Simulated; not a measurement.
Timings for C2H5Bi: PBE, CCSD(T) and more

C2H5Bi has 8 atoms, and is taken here with a charge of +1 and with spin multiplicity 2. A run at the CCSD(T)/def2-TZVPP level (182 basis functions) took 10 min, on 4 threads of an Arm Neoverse V2, building on an earlier run.

Neighbour distances: C–Bi 2.26 Å, C–C 1.33 Å, Bi–H 1.81 Å, C–H 1.09 to 1.10 Å. Single points, run with an electronic-structure code. Settings: unrestricted; no search from other starts; core potential; started from an earlier run. Each one ran with 4 threads of an Arm Neoverse V2.

Method     Basis                       Energy (hartree)  Correlation energy (hartree)  Wall time  Notes
PBE-D4     def2-TZVP (142 functions)   −293.40577        –                             2.3 s
r²SCAN-D4  def2-TZVP (142 functions)   −293.53167        –                             8.5 s
PBE0-D4    def2-TZVP (142 functions)   −293.38294        –                             4.9 s
CCSD(T)    def2-TZVPP (182 functions)  −292.62411        −0.77000                      10 min     6 frozen orbitals

No ratio to PBE-D4/def2-TZVP is drawn for r²SCAN-D4/def2-TZVP, PBE0-D4/def2-TZVP or CCSD(T)/def2-TZVPP, because of different settings or a start from an earlier run. ⟨S²⟩ of the unrestricted determinant reaches 0.97, against 0.75 for a pure spin state.

The CCSD(T)/def2-TZVPP run was launched with:
    dft run in.yaml --threads 4 --pin off --events-out ev --progress --plain --max-ram 3916MiB

Times are wall-clock times, each measured once on a host shared with other jobs, which makes it rough. The program was a development build of December 2026, and later builds may differ in speed. Results belong to these settings; their convergence is not shown here.
